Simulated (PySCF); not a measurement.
# The cost of calculations on C7H11BO2

C7H11BO2 (SMILES CC1C=CCC(B(O)O)=C1) has 21 atoms, and is taken here as neutral and with spin multiplicity 1. An NMR calculation at the B3LYP/pcSseg-1 level (225 basis functions) needed 39 s in PySCF, on 1 thread of an Arm Neoverse V2. Every run below took under a minute.

Neighbour distances include: B–O 1.36 to 1.37 Å, C–C 1.33 to 1.53 Å, B–C 1.57 Å, O–H 0.96 Å. NMR calculations, run with PySCF 2.14.0 (with in-house routines). Settings: pcSseg-1 (225 functions); density fitting. Hardware for each run: 1 thread of an Arm Neoverse V2.

| Method | Mean C shielding (ppm) | Mean H shielding (ppm) | HOMO–LUMO gap (eV) | Wall time | Notes |
| --- | --- | --- | --- | --- | --- |
| B3LYP | 86.5 | 28.04 | 6.01 | 39 s |  |
| PBE0 | 92.7 | 27.79 | 6.37 | 39 s | continuum solvent, benzene |

No ratio is drawn from the two times, since the runs differ in settings.

Times are wall-clock times, each measured once on a host shared with other jobs, which makes it rough. Results belong to these settings; their convergence is not shown here.
